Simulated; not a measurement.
# Timings for MgGdZn2: PBE and r²SCAN

The system is a crystal of composition MgGdZn2. A relaxation of cell and atoms at the r²SCAN level (4 atoms, 12×12×12 k mesh) finished in 4.4 min, on 1 thread of an Arm Neoverse V1.

Starting cell: 4 atoms, space group Fm-3m, edges of 4.833 Å, angles of 60°, 19.96 Å³ per atom. Relaxations of cell and atoms, computed with an electronic-structure code. Further output: populations. Settings: a 12×12×12 k mesh; spin-polarised.
- PBE (plane waves to 420 eV with PAW): 93 s on 1 thread of an Intel Xeon Platinum 8259CL (Cascade Lake); relaxed volume 20.38 Å³/atom, no gap, net moment 7.05 μB
- r²SCAN (plane waves to 500 eV with PAW): 4.4 min on 1 thread of an Arm Neoverse V1; relaxed volume 19.88 Å³/atom, no gap, net moment 7.20 μB

No cost ratio is given, since the runs differ in hardware and settings.

The r²SCAN run was launched with `dft run input.yaml --threads 1 --pin off --max-ram 2560MiB --backend cpu --events-out ev --progress --plain --runs-dir out`.

Each time is the wall time of a single run on a host shared with other jobs, which makes it rough. The program was a development build of December 2026, and later builds may differ in speed. With spin, its times can include a search for a lower state. Some runs may not have reached the lowest state. Results belong to these settings; their convergence is not shown here.
